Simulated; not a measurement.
# Timings for CaSiH3F: r²SCAN, CCSD(T) and more

CaSiH3F (SMILES [F][Ca][SiH3]) has 6 atoms, and is taken here as neutral and with spin multiplicity 1. A run at the CCSD(T)/def2-TZVPP level (151 basis functions) finished in 24 s, on 2 threads of an Arm Neoverse V1.

Neighbour distances: Ca–Si 2.95 Å, Ca–F 1.96 Å, Si–H 1.50 Å. Single points, run with an electronic-structure code. Each one ran with 2 threads of an Arm Neoverse V1.

| Method | Basis | Energy (hartree) | Correlation energy (hartree) | HOMO–LUMO gap (eV) | Dipole (D) | Wall time | Notes |
| --- | --- | --- | --- | --- | --- | --- | --- |
| PBE0 | def2-TZVPD (146 functions) | −1068.44281 | – | 4.00 | 4.87 | 3.3 s | also forces |
| CCSD(T) | def2-TZVPP (151 functions) | −1067.64274 | −0.65600 | – | – | 24 s | 11 frozen orbitals |

No cost ratio is given, since the runs differ in settings.

Another geometry was used too. Neighbour distances: Ca–Si 2.67 Å, Ca–F 1.85 Å, Si–H 1.48 to 1.49 Å. Single point, run with an electronic-structure code. Settings: def2-SVP (71 functions); no search from other starts. r²SCAN-D4 took 1.4 s on 2 threads of an Arm Neoverse V1. Result: energy −1068.41070 hartree.

The CCSD(T)/def2-TZVPP run was launched with `dft run input.yaml --threads 2 --pin off --max-ram 4350MiB --events-out events.jsonl --progress --plain --runs-dir runs`.

Times are wall-clock times, each measured once on a host shared with other jobs, which makes it rough. The program was a development build of December 2026, and later builds may differ in speed. Unless noted, its times include a search for a lower state from other starts. The results hold for the settings shown, and need not be converged.
